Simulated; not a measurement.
# How long does r²SCAN take for GaSnSiH2F?

GaSnSiH2F has 6 atoms, and is taken here as neutral and with spin multiplicity 1. A run at the r²SCAN-D4/def2-SVP level (100 basis functions) finished in 2.0 s, on 1 thread of an Intel Xeon 6975P-C (Granite Rapids). Every run below took under ten seconds.

Neighbour distances: Sn–Si 2.62 Å, Si–F 1.68 Å. No bond of normal length joins SnSiF, Ga, H and H, which come within 2.15 Å. Single points, run with an electronic-structure code. Each run used 1 thread of an Intel Xeon 6975P-C (Granite Rapids).
- r²SCAN-D4 (def2-SVP, 100 functions; no search from other starts; core potential): 2.0 s; energy −2529.23919 hartree, HOMO–LUMO gap 0.95 eV
- HF (STO-3G, 61 functions): 5.7 s; energy −8248.71955 hartree

No cost ratio is given, since the runs differ in settings.

The r²SCAN-D4/def2-SVP run was launched with `dft run input.yaml --threads 1 --pin off --max-ram 2610MiB --events-out events.jsonl --progress --plain --runs-dir runs`.

Each time is the wall time of a single run on a shared host, where other jobs can slow it. The program was a development build of December 2026, and later builds may differ in speed. Unless noted, its times include a search for a lower state from other starts. The results hold for the settings shown, and need not be converged.
